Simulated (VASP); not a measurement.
The cost of calculations on ZrOF2

The system is a crystal of composition ZrOF2. A run at the r²SCAN level (8 atoms, 6×6×4 k mesh) took 19 min in VASP, with 1 MPI rank on an AMD EPYC (Zen 5).

Cell: 8 atoms, space group Pmc2_1, edges of 3.911, 4.231 and 8.449 Å, angles of 90°, 17.48 Å³ per atom. Single points with forces and stress, run with VASP 6.6.1. Settings: a 6×6×4 k mesh; no spin polarisation.

Method  Basis                      Gap (eV)  Pressure (GPa)  Largest force (eV/Å)  Wall time  Hardware                                                 Notes
LDA     PAW (F, O, Zr_sv), 600 eV  3.69      −6.1            0.080                 3.9 min    1 MPI rank, AMD EPYC (Zen 5)                             also fields on a grid
PBE     PAW (F, O, Zr_sv), 520 eV  3.83      0.1             0.020                 3.5 min    1 MPI rank, Intel Xeon Platinum 8488C (Sapphire Rapids)  also fields on a grid
r²SCAN  PAW (F, O, Zr_sv), 660 eV  4.31      −2.3            0.057                 19 min     1 MPI rank, AMD EPYC (Zen 5)

No ratio to PBE is drawn for r²SCAN, since the runs differ in hardware and settings. The time of r²SCAN includes a first step with PBE, which took 4.4 min.

Each step of the r²SCAN run was launched with:
    mpirun -np 1 vasp_std > vasp.out

Times are wall-clock times, each measured once on a host shared with other jobs, which makes it rough. Gaps are read on the k mesh, which can miss the band edges. Results belong to these settings; their convergence is not shown here.
